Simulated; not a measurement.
# What PBE and RPA@PBE cost for Al6H12O15

Al6H12O15 has 33 atoms, and is taken here as neutral and with spin multiplicity 1. A run at the RPA@PBE/def2-SVP level (378 basis functions) took 14 s, on one NVIDIA H100 GPU and 2 threads of an AMD EPYC 7R13 (Zen 3), building on an earlier run.

Neighbour distances: Al–Al 2.69 to 2.85 Å, Al–O 1.71 to 1.99 Å, O–H 0.97 to 1.02 Å. Single points, run with an electronic-structure code. Settings: no search from other starts. Hardware for each run: one NVIDIA H100 GPU and 2 threads of an AMD EPYC 7R13 (Zen 3).

| Method | Basis | Energy (hartree) | Correlation energy (hartree) | HOMO–LUMO gap (eV) | Dipole (D) | Wall time | Notes |
| --- | --- | --- | --- | --- | --- | --- | --- |
| PBE-D4 | def2-SVP (378 functions) | −2588.19794 | – | 4.60 | – | 11 s | started from an earlier run |
| r²SCAN-D4 | def2-TZVP (759 functions) | −2591.43345 | – | 5.26 | 1.72 | 12 s | density fitting; started from an earlier run; also forces |
| HF | 6-31G (237 functions) | −2582.21609 | – | 14.23 | – | 6.5 s |  |
| B3LYP-D4 | 6-31G (237 functions) | −2591.12205 | – | 6.32 | – | 6.0 s |  |
| PBE0-D4 | def2-SVP (378 functions) | −2588.33993 | – | 7.12 | – | 9.0 s | started from an earlier run |
| B2PLYP | def2-TZVP (759 functions) | −2590.69057 | – | – | – | 14 s | 45 frozen orbitals; density fitting; started from an earlier run |
| MP2 | def2-SVP (378 functions) | −2584.65362 | −3.21208 | – | – | 7.5 s | 45 frozen orbitals; started from an earlier run |
| RPA@PBE | def2-SVP (378 functions) | −2585.97407 | −4.74730 | – | – | 14 s | 45 frozen orbitals; started from an earlier run |

No ratio to PBE-D4/def2-SVP is drawn for the higher levels, because of different settings or a start from an earlier run. A busy host probably lengthened the run of PBE-D4/def2-SVP.

The RPA@PBE/def2-SVP run was launched with `dft run in.yaml --threads 2 --pin off --events-out ev --progress --plain --max-ram 32768MiB --backend cuda --devices 0, --max-vram 18GiB`.

Times are wall-clock times, each measured once on a host shared with other jobs, which makes it rough. Other jobs may have used the GPU too. The program was a development build of December 2026, and later builds may differ in speed. The results hold for the settings shown, and need not be converged.
